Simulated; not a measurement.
The cost of calculations on C6H15GaO

C6H15GaO has 23 atoms, and is taken here as neutral and with spin multiplicity 1. A run at the RPA@PBE/def2-TZVP level (355 basis functions) finished in 23 s, on 4 threads of an Arm Neoverse V1, building on an earlier run. Every run below took under a minute.

Neighbour distances include: Ga–O 1.82 Å, Ga–C 1.97 to 1.98 Å, C–O 1.43 Å, C–C 1.54 Å. Single points, run with an electronic-structure code. Settings: no search from other starts. Each one ran with 4 threads of an Arm Neoverse V1.

Method      Basis                      Energy (hartree)  Correlation energy (hartree)  HOMO–LUMO gap (eV)  Dipole (D)  Wall time  Notes
PBE-D4      def2-TZVP (355 functions)  −2237.20953       –                             4.86                1.27        8.5 s      started from an earlier run; also forces
r²SCAN-D4   def2-TZVP (355 functions)  −2237.71443       –                             5.38                –           13 s       started from an earlier run
HF          STO-3G (68 functions)      −2207.94751       –                             12.69               –           0.55 s
B3LYP-D4    def2-TZVP (355 functions)  −2238.00146       –                             6.53                –           12 s       started from an earlier run
PBE0-D4     def2-TZVP (355 functions)  −2237.29063       –                             7.04                –           13 s       started from an earlier run
r²SCANh-D4  def2-TZVP (355 functions)  −2237.69062       –                             6.18                –           19 s       started from an earlier run
PBE-QIDH    def2-TZVP (355 functions)  −2236.88637       –                             –                   –           23 s       16 frozen orbitals; started from an earlier run
MP2         def2-TZVP (355 functions)  −2235.69943       −1.49798                      –                   –           15 s       16 frozen orbitals; started from an earlier run
RPA@PBE     def2-TZVP (355 functions)  −2236.54265       −2.44267                      –                   –           23 s       16 frozen orbitals; started from an earlier run

No ratio to PBE-D4/def2-TZVP is drawn for the higher levels, since the runs differ in settings.

The RPA@PBE/def2-TZVP run was launched with:
    dft run in.yaml --threads 4 --pin off --events-out ev --progress --plain --max-ram 4787MiB

Each time is the wall time of a single run on a host shared with other jobs, which makes it rough. The program was a development build of December 2026, and later builds may differ in speed. Results belong to these settings; their convergence is not shown here.
